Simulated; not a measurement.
# The cost of calculations on Al14N14H34

Al14N14H34 has 62 atoms, and is taken here with a charge of +1 and with spin multiplicity 2. A run at the PBE0-D4/def2-SVP level (618 basis functions) finished in 25 s, on one NVIDIA H100 GPU and 2 threads of an AMD EPYC 7R13 (Zen 3). Every run below took under a minute.

Neighbour distances: Al–Al 2.96 to 3.01 Å, Al–N 1.89 to 2.00 Å, Al–H 1.60 to 1.64 Å, N–H 1.03 to 1.04 Å. Single points, run with an electronic-structure code. Settings: def2-SVP (618 functions); unrestricted; no search from other starts; density fitting. Each run used one NVIDIA H100 GPU and 2 threads of an AMD EPYC 7R13 (Zen 3).

| Method | Energy (hartree) | Wall time | Notes |
| --- | --- | --- | --- |
| PBE-D4 | −4177.77913 | 11 s | started from an earlier run |
| PBE0-D4 | −4178.18874 | 25 s |  |

No ratio is drawn from the two times, since the runs differ in settings.

The PBE0-D4 run was launched with `dft run in.yaml --threads 2 --pin off --events-out ev --progress --plain --max-ram 22528MiB --backend cuda --devices 0, --max-vram 18GiB`.

Times are wall-clock times, each measured once on a host shared with other jobs, which makes it rough. Other jobs may have used the GPU too. The program was a development build of December 2026, and later builds may differ in speed. Results belong to these settings; their convergence is not shown here.
